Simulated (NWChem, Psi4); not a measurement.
MgHOF at 7 levels of theory: results, times and hardware

MgHOF (SMILES [OH][Mg][F]) has 4 atoms, and is taken here as neutral and with spin multiplicity 1. A run at the PBE0/aug-cc-pVTZ level (165 basis functions) finished in 63 s in NWChem, on 1 thread of an Intel Xeon 6975P-C (Granite Rapids).

Neighbour distances: Mg–F 1.75 Å, Mg–O 1.75 Å, O–H 0.95 Å. Single points, run with NWChem 7.3.0.

Method       Basis                        Energy (hartree)  Correlation energy (hartree)  HOMO–LUMO gap (eV)  Dipole (D)  Wall time  Hardware                                               Notes
PBE          aug-cc-pVDZ (82 functions)   −375.58295        –                             4.50                1.87        23 s       1 thread, AMD EPYC 9R45 (Zen 5)                        also forces
TPSS-D3(BJ)  STO-3G (20 functions)        −370.75352        –                             –                   0.58        1.5 s      1 thread, Intel Xeon 6975P-C (Granite Rapids)
HF           cc-pVDZ (51 functions)       −374.60477        –                             13.26               2.22        11 s       1 thread, AMD EPYC 9R45 (Zen 5)                        also forces
B3LYP        6-31G* (51 functions)        −375.84137        –                             5.99                2.01        5.4 s      1 thread, AMD EPYC 9R45 (Zen 5)                        Cartesian functions; also forces
PBE0         aug-cc-pVTZ (165 functions)  −375.65334        –                             –                   1.92        63 s       1 thread, Intel Xeon 6975P-C (Granite Rapids)
MP2          3-21G (33 functions)         −372.75037        −0.25613                      –                   –           1.5 s      1 thread, Intel Xeon Platinum 8488C (Sapphire Rapids)  3 frozen orbitals

No ratio to PBE/aug-cc-pVDZ is drawn for the higher levels, since the runs differ in hardware or settings.

Another geometry was used too. Neighbour distances: Mg–F 1.73 Å, Mg–O 1.76 Å, O–H 0.95 Å. Single point, run with Psi4 1.11. Settings: cc-pVDZ (51 functions), CCSD(T) (7 frozen orbitals), on 1 thread of an Intel Xeon Platinum 8259CL (Cascade Lake). Result: energy −375.02786 hartree, correlation energy −0.42367 hartree.

The PBE0/aug-cc-pVTZ run was launched with:
    nwchem fhmgo.nw > fhmgo.out

Each time is the wall time of a single run on a host shared with other jobs, which makes it rough. The results hold for the settings shown, and need not be converged.
